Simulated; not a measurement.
# What PBE and ωB97M-V cost for Sn3H2

Sn3H2 has 5 atoms, and is taken here with a charge of +1 and with spin multiplicity 2. A run at the ωB97M-V/def2-TZVPD level (186 basis functions) finished in 1.9 min, on 4 threads of an Arm Neoverse N1. Every run below took under five minutes.

Neighbour distances: Sn–Sn 2.85 to 3.00 Å, Sn–H 1.88 to 2.11 Å. Single points, computed with an electronic-structure code. Settings: unrestricted; core potential. Each one ran with 4 threads of an Arm Neoverse N1.

| Method | Basis | Energy (hartree) | Wall time | Notes |
| --- | --- | --- | --- | --- |
| PBE-D4 | def2-TZVP (162 functions) | −643.88646 | 11 s | no search from other starts; started from an earlier run |
| r²SCAN-D4 | def2-TZVP (162 functions) | −644.11698 | 26 s | no search from other starts; started from an earlier run |
| PBE0-D4 | def2-TZVP (162 functions) | −643.89925 | 14 s | no search from other starts |
| ωB97M-V | def2-TZVPD (186 functions) | −643.71572 | 1.9 min | also forces |

No ratio to PBE-D4/def2-TZVP is drawn for r²SCAN-D4/def2-TZVP, PBE0-D4/def2-TZVP or ωB97M-V/def2-TZVPD, because of different settings or a start from an earlier run.

The ωB97M-V/def2-TZVPD run was launched with `dft run in.yaml --threads 4 --pin off --events-out ev --progress --plain --max-ram 8704MiB`.

Each time is the wall time of a single run on a shared host, where other jobs can slow it. The times of the program are those of a development build of December 2026. Unless noted, its times include a search for a lower state from other starts. The results hold for the settings shown, and need not be converged.
